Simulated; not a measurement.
# What PBE and r²SCAN cost for In2S

The system is a crystal of composition In2S. A run at the r²SCAN level (3 atoms, 12×12×8 k mesh) finished in 2.1 min, on 1 thread of an Intel Xeon Platinum 8488C (Sapphire Rapids). Every run below took under five minutes.

Cell: 3 atoms, space group P-4m2, edges of 3.945, 3.945 and 5.442 Å, angles of 90°, 28.24 Å³ per atom. Single points with forces, stress, bands on a path, DOS, Bader charges and populations, computed with an electronic-structure code. Settings: a 12×12×8 k mesh; no spin polarisation. Each one ran with 1 thread of an Intel Xeon Platinum 8488C (Sapphire Rapids).

| Method | Basis | Gap (eV) | Pressure (GPa) | Largest force (eV/Å) | Wall time | Notes |
| --- | --- | --- | --- | --- | --- | --- |
| PBE | PAW, 420 eV | none | 0.0 | 0.001 | 60 s | also fields on a grid |
| PBEsol | PAW, 420 eV | none | −2.5 | 0.048 | 94 s |  |
| r²SCAN | PAW, 500 eV | none | −1.5 | 0.020 | 2.1 min | also fields on a grid |

No ratio to PBE is drawn for r²SCAN, since the runs differ in settings.

The r²SCAN run was launched with `dft run input.yaml --threads 1 --pin off --max-ram 3072MiB --backend cpu --events-out ev --progress --plain --runs-dir out`.

Each time is the wall time of a single run on a host shared with other jobs, which makes it rough. The program was a development build of December 2026, and later builds may differ in speed. Results belong to these settings; their convergence is not shown here.
